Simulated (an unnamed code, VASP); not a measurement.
WGaN3: PBEsol and r²SCAN

The system is a crystal of composition WGaN3. A relaxation of cell and atoms at the r²SCAN+rVV10 level (5 atoms, 6×6×6 k mesh) took 52 s in the unnamed code, on 2 threads of an Intel Xeon at 2.5 GHz (Skylake/Cascade Lake).

Starting cell: 5 atoms, space group Pm-3m, edges of 3.954 Å, angles of 90°, 12.37 Å³ per atom. Relaxation of cell and atoms, computed with the unnamed code. Further output: fields on a grid. Settings: plane waves to 500 eV with PAW; a 6×6×6 k mesh; no spin polarisation. r²SCAN+rVV10 took 52 s on 2 threads of an Intel Xeon at 2.5 GHz (Skylake/Cascade Lake). Result: relaxed volume 12.38 Å³/atom, no gap.

The cell is the same as at the start above. Single point, run with VASP 6.6.1. Settings: plane waves to 520 eV with PAW (Ga_d, N, W_sv); a 6×6×6 k mesh; no spin polarisation; PBEsol. Result: no gap, pressure 0.6 GPa.

The r²SCAN+rVV10 run was launched with:
    dft run input.yaml --threads 2 --pin off --max-ram 2211MiB --backend cpu --events-out ev --progress --plain --runs-dir out

Times are wall-clock times, each measured once on a shared host, where other jobs can slow it. The times of the unnamed code are those of a development build of December 2026. Results belong to these settings; their convergence is not shown here.
